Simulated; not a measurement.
# Timings for Ti16H: LDA, r²SCAN and more

The system is a supercell of composition Ti16H. A run at the r²SCAN level (17 atoms, 4×4×2 k mesh) needed 8.1 s, on one NVIDIA H100 GPU and 2 threads of an AMD EPYC 7R13 (Zen 3). Every run below took under ten seconds.

Cell: 17 atoms, edges of 5.879, 5.879 and 9.297 Å, angles of 90°, 90° and 120°, 16.37 Å³ per atom. Single points with forces, run with an electronic-structure code. Settings: a 4×4×2 k mesh; no spin polarisation. Each one ran with one NVIDIA H100 GPU and 2 threads of an AMD EPYC 7R13 (Zen 3).
- LDA (plane waves to 420 eV with PAW (an earlier set)): 3.7 s; no gap, largest force 0.047 eV/Å
- PBEsol (plane waves to 420 eV with PAW (an earlier set)): 4.2 s; no gap, largest force 0.020 eV/Å
- r²SCAN (plane waves to 500 eV with PAW (an earlier set)): 8.1 s; no gap, largest force 0.047 eV/Å

No ratio to LDA is drawn for r²SCAN, since the runs differ in settings.

Each time is the wall time of a single run on a shared host, where other jobs can slow it. Other jobs may have used the GPU too. The times of the program are those of a development build of December 2026. Results belong to these settings; their convergence is not shown here.
